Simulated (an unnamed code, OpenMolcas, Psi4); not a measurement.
# How long does CCSD(T) take for C2F3?

C2F3 (SMILES F[C]=C(F)F) has 5 atoms, and is taken here as neutral and with spin multiplicity 2. A run at the CCSD(T)/aug-cc-pVDZ level (115 basis functions) took 11 min in the unnamed code, on 1 thread of an Arm Neoverse N1.

Neighbour distances: C–F 1.30 to 1.32 Å, C–C 1.31 Å. Single points, computed with the unnamed code. Settings: aug-cc-pVDZ (115 functions); unrestricted. Hardware for each run: 1 thread of an Arm Neoverse N1.

| Method | Energy (hartree) | Correlation energy (hartree) | Wall time | Notes |
| --- | --- | --- | --- | --- |
| PBE | −375.27987 | – | 25 s |  |
| revPBE | −375.53266 | – | 25 s |  |
| r²SCAN | −375.48181 | – | 47 s |  |
| HF | −373.96909 | – | 11 s |  |
| B3LYP | −375.64149 | – | 28 s |  |
| HSE06 | −375.25976 | – | 32 s |  |
| ωB97M-V | −375.55136 | – | 3.7 min |  |
| PBE-QIDH | −375.15074 | – | 39 s | 5 frozen orbitals |
| MP2 | −374.78971 | −0.82061 | 14 s | 5 frozen orbitals |
| RPA@PBE | −375.15247 | −1.24654 | 52 s | 5 frozen orbitals |
| CCSD(T) | −374.84239 | −0.87330 | 11 min | 5 frozen orbitals |

No ratio to PBE is drawn for the higher levels, because of different settings or searches for a lower state. ⟨S²⟩ of the unrestricted determinant reaches 0.94, against 0.75 for a pure spin state. MP2 gives 94 % of the correlation energy of CCSD(T).

The geometry is the same as above. Single points, computed with Psi4 1.11. Settings: aug-cc-pVDZ (115 functions); unrestricted.

| Method | Energy (hartree) | Correlation energy (hartree) | Dipole (D) | Notes |
| --- | --- | --- | --- | --- |
| PBE | −375.27987 | – | 0.32 | also forces |
| r²SCAN | −375.48181 | – | 0.32 |  |
| HF | −373.96909 | – | 0.60 | also forces |
| HSE06 | −375.30784 | – | 0.38 |  |
| B2PLYP | −375.36658 | – | – | 5 frozen orbitals; density fitting for correlation |
| MP2 | −374.78971 | −0.82061 | – | 5 frozen orbitals |
| MP3 | −374.79711 | −0.82802 | – | 5 frozen orbitals |
| CCSD | −374.81625 | −0.84715 | – | 5 frozen orbitals |

With matching settings and hardware, HSE06 took about as long as r²SCAN. No ratio to r²SCAN is drawn for the other higher levels, since the runs differ in hardware or settings. ⟨S²⟩ of the unrestricted determinant reaches 0.94, against 0.75 for a pure spin state. MP2 gives 97 % of the correlation energy of CCSD.

The geometry is the same as above. Single points, run with OpenMolcas 26.06. Settings: aug-cc-pVDZ (115 functions); unrestricted. Hardware for each run: 1 thread of an Arm Neoverse V2.

| Method | Energy (hartree) | Dipole (D) | Notes |
| --- | --- | --- | --- |
| PBE | −375.27987 | 0.32 | also forces |
| r²SCAN | −375.48180 | 0.32 |  |
| HF | −373.96909 | 0.60 | also forces |
| B3LYP | −375.64149 | 0.39 | also forces |

⟨S²⟩ of the unrestricted determinant reaches 0.94, against 0.75 for a pure spin state.

The CCSD(T) run was launched with `dft run molecule.yaml --threads 1 --pin off --max-ram 3480MiB --events-out events.jsonl --progress --plain --runs-dir runs`.

Times are wall-clock times, each measured once on a host shared with other jobs, which makes it rough. The times of the unnamed code are those of a development build of December 2026. Unless noted, its times include a search for a lower state from other starts. The results hold for the settings shown, and need not be converged.
